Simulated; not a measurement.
# CH4F2N2 at 4 levels of theory: results, times and hardware

CH4F2N2 (SMILES NNC(F)F) has 9 atoms, and is taken here as neutral and with spin multiplicity 1. A run at the MP2/def2-TZVPP level (211 basis functions) took 6.9 s, on 1 thread of an Arm Neoverse V1. Every run below took under a minute.

Neighbour distances include: C–F 1.34 to 1.37 Å, N–N 1.39 Å, C–N 1.40 Å, N–H 1.02 Å. Single points, run with an electronic-structure code. Each run used 1 thread of an Arm Neoverse V1.

| Method | Basis | Energy (hartree) | Correlation energy (hartree) | HOMO–LUMO gap (eV) | Dipole (D) | Wall time | Notes |
| --- | --- | --- | --- | --- | --- | --- | --- |
| PBE0 | def2-TZVPD (227 functions) | −349.46626 | – | 8.05 | 2.62 | 12 s | also forces |
| MP2 | def2-TZVPP (211 functions) | −349.17396 | −1.08235 | – | – | 6.9 s | 5 frozen orbitals |
| CCSD(T) | def2-SVP (90 functions) | −348.55481 | −0.88822 | – | – | 12 s | 5 frozen orbitals |

No ratio to PBE0/def2-TZVPD is drawn for MP2/def2-TZVPP or CCSD(T)/def2-SVP, since the runs differ in settings.

Another geometry was used too. Neighbour distances include: C–F 1.34 to 1.38 Å, N–N 1.42 Å, C–N 1.40 Å, N–H 1.01 to 1.02 Å. Single point, computed with an electronic-structure code. Settings: def2-SVP (90 functions); no search from other starts. r²SCAN-D4 took 2.7 s on 1 thread of an Arm Neoverse V1. Result: energy −349.22941 hartree.

The MP2/def2-TZVPP run was launched with `dft run input.yaml --threads 1 --pin off --max-ram 2610MiB --events-out events.jsonl --progress --plain --runs-dir runs`.

Times are wall-clock times, each measured once on a host shared with other jobs, which makes it rough. The times of the program are those of a development build of December 2026. Unless noted, its times include a search for a lower state from other starts. The results hold for the settings shown, and need not be converged.
